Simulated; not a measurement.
# What PBEsol and HSE06 cost for Ti15O32

The system is a supercell of composition Ti15O32 with a charge of −4 per cell. A run at the HSE06 level (47 atoms, 1×1×1 shifted k mesh) needed 26 s, on one NVIDIA H100 GPU and 4 threads of an AMD EPYC 7R13 (Zen 3). Every run below took under a minute.

Cell: 47 atoms, edges of 10.936 Å, angles of 139.7°, 139.7° and 58.4°, 11.55 Å³ per atom. Single point with forces, populations and analysis of states, computed with an electronic-structure code. Settings: plane waves to 420 eV with PAW; a 1×1×1 shifted k mesh; no spin polarisation; symmetry off. HSE06 took 26 s on one NVIDIA H100 GPU and 4 threads of an AMD EPYC 7R13 (Zen 3). Result: gap 4.51 eV, largest force 0.415 eV/Å.

Starting cell: 47 atoms, edges of 10.936 Å, angles of 139.7°, 139.7° and 58.4°, 11.55 Å³ per atom. Its atoms' positions may differ from those above. Relaxation of the atoms, run with an electronic-structure code. Further output: populations. Settings: plane waves to 420 eV with PAW; a 1×1×1 shifted k mesh; no spin polarisation; symmetry off. PBEsol took 41 s on one NVIDIA H100 GPU and 4 threads of an AMD EPYC 7R13 (Zen 3). Result: gap 2.96 eV.

A busy host probably lengthened the run of PBEsol.

The HSE06 run was launched with `dft run in.yaml --threads 4 --pin off --max-ram 58900MiB --runs-dir r --events-out ev --progress --plain --backend cuda --devices 0, --max-vram 37GiB`.

Times are wall-clock times, each measured once on a host shared with other jobs, which makes it rough. Other jobs may have used the GPU too. The times of the program are those of a development build of December 2026. Gaps lie between the cell's highest filled and lowest empty level on the k mesh. The 1×1×1 mesh is coarse, and a denser one would cost more. Results belong to these settings; their convergence is not shown here.
